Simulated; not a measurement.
# What r²SCAN and CCSD(T) cost for CLiMgN

CLiMgN (SMILES [Li][Mg][N+]#[C-]) has 4 atoms, and is taken here as neutral and with spin multiplicity 1. A run at the CCSD(T)/def2-TZVPP level (113 basis functions) took 14 s, on 1 thread of an Intel Xeon at 2.5 GHz (Skylake/Cascade Lake).

Neighbour distances: Mg–N 1.95 Å, Li–Mg 2.52 Å, C–N 1.17 Å. Single points, computed with an electronic-structure code. Each run used 1 thread of an Intel Xeon at 2.5 GHz (Skylake/Cascade Lake).
- r²SCAN-D4 (def2-SVP, 55 functions; no search from other starts): 2.4 s; energy −300.20681 hartree
- HF (STO-3G, 24 functions): 0.33 s; energy −295.65885 hartree

No cost ratio is given, since the runs differ in settings.

Another geometry was used too. Neighbour distances: Mg–N 1.96 Å, Li–Mg 2.74 Å, C–N 1.17 Å. Single point, run with an electronic-structure code. Settings: def2-TZVPP (113 functions). CCSD(T) (3 frozen orbitals) took 14 s on 1 thread of an Intel Xeon at 2.5 GHz (Skylake/Cascade Lake). Result: energy −300.02823 hartree, correlation energy −0.59393 hartree.

The CCSD(T)/def2-TZVPP run was launched with `dft run input.yaml --threads 1 --pin off --max-ram 2610MiB --events-out events.jsonl --progress --plain --runs-dir runs`.

Each time is the wall time of a single run on a shared host, where other jobs can slow it. The times of the program are those of a development build of December 2026. Unless noted, its times include a search for a lower state from other starts. The results hold for the settings shown, and need not be converged.
